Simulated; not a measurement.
KNO: results and run times by method

KNO (SMILES [N]1=[O+][K-]1) has 3 atoms, and is taken here as neutral and with spin multiplicity 1. A run at the CCSD(T)/def2-TZVPP level (95 basis functions) took 5.7 s, on 1 thread of an Arm Neoverse V2. Every run below took under ten seconds.

Neighbour distances: K–O 2.57 Å, K–N 2.62 Å, N–O 1.22 Å. Single points, computed with an electronic-structure code. Each one ran with 1 thread of an Arm Neoverse V2.

Method   Basis                       Energy (hartree)  Correlation energy (hartree)  HOMO–LUMO gap (eV)  Dipole (D)  Wall time  Notes
PBE0     def2-TZVPD (113 functions)  −729.54593        –                             1.26                7.75        5.4 s      also forces
CCSD(T)  def2-TZVPP (95 functions)   −729.04276        −0.62356                      –                   –           5.7 s      7 frozen orbitals

No cost ratio is given, since the runs differ in settings.

Another geometry was used too. Neighbour distances: K–O 2.14 Å, K–N 2.40 Å, N–O 1.24 Å. Single point, computed with an electronic-structure code. Settings: def2-SVP (52 functions); no search from other starts. r²SCAN-D4 took 1.6 s on 1 thread of an Arm Neoverse V2. Result: energy −729.50330 hartree.

The CCSD(T)/def2-TZVPP run was launched with:
    dft run input.yaml --threads 1 --pin off --max-ram 2610MiB --events-out events.jsonl --progress --plain --runs-dir runs

Each time is the wall time of a single run on a host shared with other jobs, which makes it rough. The times of the program are those of a development build of December 2026. Unless noted, its times include a search for a lower state from other starts. The results hold for the settings shown, and need not be converged.
